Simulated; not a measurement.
# Ga3AlN4 at 4 levels of theory: results, times and hardware

The system is a crystal of composition Ga3AlN4. A run at the HSE06 level (8 atoms, 4×2×4 k mesh) took 21 s, on one NVIDIA H100 GPU and 2 threads of an AMD EPYC 7R13 (Zen 3). Every run below took under five minutes.

Cell: 8 atoms, space group Pmm2, edges of 3.158, 6.318 and 4.463 Å, angles of 90°, 11.13 Å³ per atom. Single points with forces, stress and bands on a path, run with an electronic-structure code. Settings: no spin polarisation.
- PBE (plane waves to 420 eV with PAW; 8×4×6 mesh): 13 s on 2 threads of an AMD EPYC 7R13 (Zen 3); gap 2.26 eV, pressure 5.8 GPa, largest force 0.097 eV/Å
- r²SCAN (plane waves to 500 eV with PAW; 8×4×6 mesh; also fields on a grid): 19 s on 2 threads of an AMD EPYC 7R13 (Zen 3); gap 2.72 eV, pressure 0.0 GPa, largest force 0.002 eV/Å
- HSE06 (plane waves to 420 eV with PAW; 4×2×4 mesh): 21 s on one NVIDIA H100 GPU and 2 threads of an AMD EPYC 7R13 (Zen 3); gap 3.55 eV, pressure −0.2 GPa, largest force 0.030 eV/Å
- PBE0 (plane waves to 420 eV with PAW; 4×2×4 mesh; also fields on a grid): 19 s on one NVIDIA H100 GPU and 2 threads of an AMD EPYC 7R13 (Zen 3); gap 4.27 eV, pressure −0.3 GPa, largest force 0.030 eV/Å

No ratio to PBE is drawn for r²SCAN, HSE06 or PBE0, since the runs differ in hardware or settings.

Starting cell: 8 atoms, space group Pmm2, edges of 3.191, 6.383 and 4.508 Å, angles of 90°, 11.48 Å³ per atom. Relaxation of cell and atoms, run with an electronic-structure code. Further output: fields on a grid. Settings: plane waves to 500 eV with PAW; an 8×4×6 k mesh; no spin polarisation. r²SCAN took 68 s on 2 threads of an AMD EPYC 7R13 (Zen 3). Result: relaxed volume 11.13 Å³/atom, gap 2.72 eV.

The r²SCAN (relaxation) run was launched with `dft run input.yaml --threads 2 --pin off --max-ram 20275MiB --backend cpu --events-out ev --progress --plain --runs-dir out`.

Each time is the wall time of a single run on a shared host, where other jobs can slow it. Other jobs may have used the GPU too. The program was a development build of December 2026, and later builds may differ in speed. Gaps are read on the k mesh, which can miss the band edges. Results belong to these settings; their convergence is not shown here.
